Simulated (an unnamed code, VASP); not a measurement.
# The cost of calculations on SiO2

The system is a crystal of composition SiO2. A run at the G₀W₀@PBEsol level (12 atoms, 6×6×2 k mesh) needed 20 s in the unnamed code, on one NVIDIA H100 GPU and 2 threads of an AMD EPYC 7R13 (Zen 3).

Cell: 12 atoms, space group P6_322, edges of 5.069, 5.069 and 8.558 Å, angles of 90°, 90° and 120°, 15.87 Å³ per atom. Single points, run with the unnamed code. Settings: a 6×6×2 k mesh; no spin polarisation.

| Method | Basis | Gap (eV) | Pressure (GPa) | Largest force (eV/Å) | Wall time | Hardware | Notes |
| --- | --- | --- | --- | --- | --- | --- | --- |
| PBE | PAW, 420 eV | 5.61 | 4.1 | 0.252 | 4.4 s | 2 threads, Intel Xeon Platinum 8259CL (Cascade Lake) | also forces and stress |
| r²SCAN | PAW, 500 eV | 6.20 | 0.1 | 0.031 | 9.9 s | 2 threads, Arm Neoverse V2 | also forces and stress |
| HSE06 | PAW, 420 eV | 7.34 | −0.1 | 0.018 | 66 s | 1 × NVIDIA H100 + 2 threads, AMD EPYC 7R13 (Zen 3) | also forces, stress and bands on a path |
| PBE0 | PAW, 420 eV | 8.11 | −0.2 | 0.020 | 82 s | 1 × NVIDIA H100 + 2 threads, AMD EPYC 7R13 (Zen 3) | also forces, stress, bands on a path and fields on a grid |
| G₀W₀@PBEsol | PAW, 420 eV | 8.45 | – | – | 20 s | 1 × NVIDIA H100 + 2 threads, AMD EPYC 7R13 (Zen 3) | 369 empty bands; screening to 90 eV; contour deformation |

No ratio to PBE is drawn for the higher levels, since the runs differ in hardware and settings. The gap is 1.73 eV wider with HSE06 than with PBE. The 8.45 eV of G₀W₀@PBEsol is a quasiparticle gap; its starting point has 5.63 eV.

The starting cell is the same as above. Relaxations of cell and atoms, run with the unnamed code. Settings: a 6×6×3 k mesh; no spin polarisation. Each run used 4 threads of an Arm Neoverse V2.

| Method | Basis | Relaxed volume (Å³/atom) | Gap (eV) | Wall time |
| --- | --- | --- | --- | --- |
| PBE | PAW, 420 eV | 16.19 | 5.49 | 19 s |
| r²SCAN+rVV10 | PAW, 500 eV | 15.35 | 6.08 | 44 s |

No ratio is drawn from the two times, since the runs differ in settings.

The cell is the same as at the start above. Single points with forces and stress, run with VASP 6.6.1. Settings: plane waves to 520 eV with PAW (O, Si); no spin polarisation.

| Method | k mesh | Gap (eV) | Pressure (GPa) | Largest force (eV/Å) | Hardware | Notes |
| --- | --- | --- | --- | --- | --- | --- |
| PBE | 6×6×3 | 5.61 | 4.2 | 0.248 | 1 MPI rank, Intel Xeon Platinum 8259CL (Cascade Lake) | also field gradients |
| r²SCAN | 6×6×3 | 6.20 | 0.2 | 0.029 | 1 MPI rank, Intel Xeon Platinum 8259CL (Cascade Lake) | also field gradients |
| HSE06 | 4×4×2 | 7.35 | −0.2 | 0.032 | 4 MPI ranks, Intel Xeon Platinum 8375C (Ice Lake) | PRECFOCK = Fast; also fields on a grid |

From PBE to r²SCAN the gap goes from 5.61 to 6.20 eV.

Each step of the HSE06 (VASP) run was launched with `mpirun -np 4 vasp_std > vasp.out`.

Each time is the wall time of a single run on a host shared with other jobs, which makes it rough. Other jobs may have used the GPU too. The unnamed code was a development build of December 2026, and later builds may differ in speed. Gaps are read on the k mesh, which can miss the band edges. The results hold for the settings shown, and need not be converged.
